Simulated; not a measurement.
# CuGeSiH3: results and run times by method

CuGeSiH3 (SMILES [SiH2]1[Cu-][GeH+]1) has 6 atoms, and is taken here as neutral and with spin multiplicity 3, which need not be its ground state. A run at the PBE0/def2-TZVPD level (172 basis functions) finished in 31 s, on 2 threads of an Intel Xeon Platinum 8488C (Sapphire Rapids). Every run below took under a minute.

Neighbour distances include: Cu–Ge 2.43 Å, Ge–Si 2.34 Å, Cu–Si 2.38 Å, Ge–H 1.60 Å. Single point, computed with an electronic-structure code. Settings: def2-TZVPD (172 functions); unrestricted. PBE0 took 31 s on 2 threads of an Intel Xeon Platinum 8488C (Sapphire Rapids). Result: energy −4008.10757 hartree.

Another geometry was used too. Neighbour distances include: Cu–Ge 2.37 Å, Ge–Si 2.31 Å, Cu–Si 2.45 Å, Ge–H 1.61 Å. Single point, run with an electronic-structure code. Settings: def2-SVP (96 functions); unrestricted; no search from other starts. r²SCAN-D4 took 5.1 s on 2 threads of an Intel Xeon Platinum 8488C (Sapphire Rapids). Result: energy −4008.08243 hartree.

The PBE0/def2-TZVPD run was launched with `dft run input.yaml --threads 2 --pin off --max-ram 4350MiB --events-out events.jsonl --progress --plain --runs-dir runs`.

Times are wall-clock times, each measured once on a shared host, where other jobs can slow it. The times of the program are those of a development build of December 2026. Unless noted, its times include a search for a lower state from other starts. Results belong to these settings; their convergence is not shown here.
